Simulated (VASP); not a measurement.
# CaZn2P2 at 2 levels of theory: results, times and hardware

The system is a disordered cell of composition CaZn2P2. A run at the r²SCAN level (5 atoms, 4×4×4 k mesh) took 2.4 min in VASP, with 1 MPI rank on an Intel Xeon Platinum 8559C (Emerald Rapids). Every run below took under five minutes.

Cell: 5 atoms, edges of 4.719, 4.312 and 5.232 Å, angles of 90.6°, 93.1° and 95.2°, 21.17 Å³ per atom. Single point with forces, stress and fields on a grid, computed with VASP 6.6.1. Settings: plane waves to 440 eV with PAW (Ca_sv, P, Zn); a 4×4×4 k mesh; no spin polarisation. r²SCAN took 2.4 min with 1 MPI rank on an Intel Xeon Platinum 8559C (Emerald Rapids). Result: no gap, pressure 2.6 GPa, largest force 0.421 eV/Å.

The time of r²SCAN includes a first step with PBE, which took 42 s.

Another structure of this composition: 5 atoms, edges of 4.835, 5.795 and 3.712 Å, angles of 84.2°, 102° and 95.9°, 20.17 Å³ per atom. Single point with forces and stress, computed with VASP 6.6.1. Settings: plane waves to 520 eV with PAW (Ca_sv, P, Zn); a 3×3×4 k mesh; no spin polarisation. PBE took 2.2 min with 1 MPI rank on an Intel Xeon Platinum 8488C (Sapphire Rapids). Result: no gap, pressure 2.2 GPa, largest force 1.175 eV/Å.

The forces show that the atoms are well away from equilibrium.

Each step of the r²SCAN run was launched with `mpirun -np 1 vasp_std > vasp.out`.

Each time is the wall time of a single run on a shared host, where other jobs can slow it. Results belong to these settings; their convergence is not shown here.
